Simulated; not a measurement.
# How long does r²SCAN take for Ga2BHO?

Ga2BHO (SMILES [Ga][BH][O][Ga]) has 5 atoms, and is taken here as neutral and with spin multiplicity 3, which need not be its ground state. A run at the r²SCAN-D4/def2-SVP level (97 basis functions) needed 2.4 s, on 2 threads of an Intel Xeon Platinum 8488C (Sapphire Rapids). Every run below took under a minute.

Neighbour distances: Ga–O 1.78 Å, Ga–B 2.10 Å, B–O 1.41 Å, B–H 1.17 Å. Single points, run with an electronic-structure code. Settings: unrestricted. Hardware for each run: 2 threads of an Intel Xeon Platinum 8488C (Sapphire Rapids).

| Method | Basis | Energy (hartree) | Wall time | Notes |
| --- | --- | --- | --- | --- |
| r²SCAN-D4 | def2-SVP (97 functions) | −3949.74249 | 2.4 s | no search from other starts |
| HF | STO-3G (47 functions) | −3900.78791 | 21 s |  |

No ratio is drawn from the two times, since the runs differ in settings. ⟨S²⟩ of the unrestricted determinant reaches 3.03, against 2.00 for a pure spin state.

The r²SCAN-D4/def2-SVP run was launched with `dft run input.yaml --threads 2 --pin off --max-ram 4350MiB --events-out events.jsonl --progress --plain --runs-dir runs`.

Each time is the wall time of a single run on a host shared with other jobs, which makes it rough. The program was a development build of December 2026, and later builds may differ in speed. Unless noted, its times include a search for a lower state from other starts. Results belong to these settings; their convergence is not shown here.
